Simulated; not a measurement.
# The cost of calculations on Al2B

Al2B has 3 atoms, and is taken here with a charge of +1 and with spin multiplicity 5, which need not be its ground state. A run at the CCSDT(Q)/cc-pVTZ level (98 basis functions) finished in 27 s, on one NVIDIA H100 GPU and 2 threads of an AMD EPYC 7R13 (Zen 3). Every run below took under a minute.

Neighbour distances: Al–Al 2.95 Å, Al–B 2.08 Å. Single points, run with an electronic-structure code.

| Method | Basis | Energy (hartree) | Correlation energy (hartree) | Wall time | Hardware | Notes |
| --- | --- | --- | --- | --- | --- | --- |
| PBE | cc-pVTZ (98 functions) | −508.96524 | – | 2.4 s | 1 × NVIDIA H100 + 2 threads, AMD EPYC 7R13 (Zen 3) | unrestricted |
| r²SCAN | cc-pVTZ (98 functions) | −509.20867 | – | 2.6 s | 1 × NVIDIA H100 + 2 threads, AMD EPYC 7R13 (Zen 3) | unrestricted |
| HF | cc-pVTZ (98 functions) | −508.15637 | – | 2.5 s | 1 thread, AMD EPYC 7R13 (Zen 3) | unrestricted |
| B3LYP | cc-pVTZ (98 functions) | −509.30842 | – | 2.6 s | 1 × NVIDIA H100 + 2 threads, AMD EPYC 7R13 (Zen 3) | unrestricted |
| PBE0 | cc-pVTZ (98 functions) | −509.01255 | – | 2.9 s | 1 × NVIDIA H100 + 2 threads, AMD EPYC 7R13 (Zen 3) | unrestricted |
| ωB97M-V | cc-pVTZ (98 functions) | −509.22708 | – | 4.9 s | 1 × NVIDIA H100 + 2 threads, AMD EPYC 7R13 (Zen 3) | unrestricted |
| B2PLYP | cc-pVTZ (98 functions) | −509.00986 | – | 3.1 s | 1 × NVIDIA H100 + 2 threads, AMD EPYC 7R13 (Zen 3) | 11 frozen orbitals; unrestricted |
| RPA@PBE | cc-pVTZ (98 functions) | −508.44345 | −0.31391 | 3.8 s | 1 × NVIDIA H100 + 2 threads, AMD EPYC 7R13 (Zen 3) | 11 frozen orbitals; unrestricted |
| CCSD(T) | cc-pVTZ (98 functions) | −508.32627 | −0.16989 | 6.0 s | 1 × NVIDIA H100 + 2 threads, AMD EPYC 7R13 (Zen 3) | 11 frozen orbitals; unrestricted |
| CCSD(T) | def2-QZVPP (197 functions) | −508.34015 | −0.17749 | 36 s | 4 threads, Arm Neoverse V2 | 11 frozen orbitals; unrestricted |
| CCSDT(Q) | cc-pVTZ (98 functions) | −508.32912 | −0.17274 | 27 s | 1 × NVIDIA H100 + 2 threads, AMD EPYC 7R13 (Zen 3) | 11 frozen orbitals; unrestricted |
| CCSDTQ | 6-31G (35 functions) | −508.18520 | −0.10484 | 14 s | 1 × NVIDIA H100 + 2 threads, AMD EPYC 7R13 (Zen 3) | 11 frozen orbitals; unrestricted |
| full CI | 6-31G (35 functions) | −508.18520 | – | 17 s | 1 × NVIDIA H100 + 2 threads, AMD EPYC 7R13 (Zen 3) | 11 frozen orbitals; restricted open-shell |

No ratio to PBE/cc-pVTZ is drawn for the higher levels, because of different hardware or settings or searches for a lower state. CCSDT(Q)/cc-pVTZ lies 2.85 millihartree below CCSD(T)/cc-pVTZ. The T1 diagnostic reaches 0.048, so coupled cluster is less dependable here than usual.

The CCSDT(Q)/cc-pVTZ run was launched with `dft run in.yaml --threads 2 --pin off --events-out ev --progress --plain --max-ram 16896MiB --backend cuda --devices 0, --max-vram 18GiB`.

Times are wall-clock times, each measured once on a host shared with other jobs, which makes it rough. Other jobs may have used the GPU too. The program was a development build of December 2026, and later builds may differ in speed. Unless noted, its times include a search for a lower state from other starts. The results hold for the settings shown, and need not be converged.
